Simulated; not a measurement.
# Sn3Cl8: results and run times by method

Sn3Cl8 has 11 atoms, and is taken here as neutral and with spin multiplicity 1. A run at the MP2/def2-SVP level (222 basis functions) finished in 12 s, on 4 threads of an Arm Neoverse V2, building on an earlier run.

Neighbour distances: Sn–Sn 2.82 to 2.83 Å, Sn–Cl 2.34 to 2.35 Å. Single points, computed with an electronic-structure code. Settings: no search from other starts; core potential; started from an earlier run. Hardware for each run: 4 threads of an Arm Neoverse V2.

| Method | Basis | Energy (hartree) | Correlation energy (hartree) | HOMO–LUMO gap (eV) | Dipole (D) | Wall time | Notes |
| --- | --- | --- | --- | --- | --- | --- | --- |
| PBE-D4 | def2-TZVP (446 functions) | −4323.57542 | – | 2.47 | – | 13 s |  |
| r²SCAN-D4 | def2-TZVP (446 functions) | −4325.06835 | – | 2.85 | – | 32 s |  |
| B3LYP-D4 | def2-TZVP (446 functions) | −4325.41251 | – | 3.74 | 0.66 | 44 s | also forces |
| PBE0-D4 | def2-TZVP (446 functions) | −4323.88555 | – | 4.22 | – | 38 s |  |
| r²SCANh-D4 | def2-TZVP (446 functions) | −4325.02048 | – | 3.48 | – | 53 s |  |
| MP2 | def2-SVP (222 functions) | −4316.64219 | −1.34198 | – | – | 12 s | 52 frozen orbitals |

No ratio to PBE-D4/def2-TZVP is drawn for the higher levels, because of different settings or a start from an earlier run.

The MP2/def2-SVP run was launched with `dft run in.yaml --threads 4 --pin off --events-out ev --progress --plain --max-ram 6963MiB`.

Times are wall-clock times, each measured once on a shared host, where other jobs can slow it. The program was a development build of December 2026, and later builds may differ in speed. The results hold for the settings shown, and need not be converged.
